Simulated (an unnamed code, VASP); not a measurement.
# BiOCl at 2 levels of theory: results, times and hardware

The system is a crystal of composition BiOCl. A relaxation of cell and atoms at the r²SCAN+rVV10 level (6 atoms, 6×6×4 k mesh) finished in 24 min in VASP, with 1 MPI rank on an Intel Xeon.

Starting cell: 6 atoms, space group P6_3/mmc, edges of 4.336, 4.336 and 6.268 Å, angles of 90°, 90° and 120°, 17.01 Å³ per atom. Relaxation of cell and atoms, computed with VASP 6.6.1. Settings: plane waves to 660 eV with PAW (Bi_d, Cl, O); a 6×6×4 k mesh; no spin polarisation. r²SCAN+rVV10 took 24 min with 1 MPI rank on an Intel Xeon. Result: relaxed volume 17.30 Å³/atom, no gap.

The time of r²SCAN+rVV10 includes a first relaxation with PBE, which took 6.5 min.

Starting cell: 6 atoms, space group P6_3/mmc, edges of 3.840, 3.840 and 8.895 Å, angles of 90°, 90° and 120°, 18.93 Å³ per atom. Relaxation of cell and atoms, computed with the unnamed code. Further output: fields on a grid. Settings: plane waves to 420 eV with PAW; a 6×6×2 k mesh; no spin polarisation; PBEsol. Result: relaxed volume 17.01 Å³/atom, no gap.

Each step of the r²SCAN+rVV10 run was launched with `mpirun -np 1 vasp_std > vasp.out`.

Times are wall-clock times, each measured once on a host shared with other jobs, which makes it rough. The unnamed code was a development build of December 2026. Results belong to these settings; their convergence is not shown here.
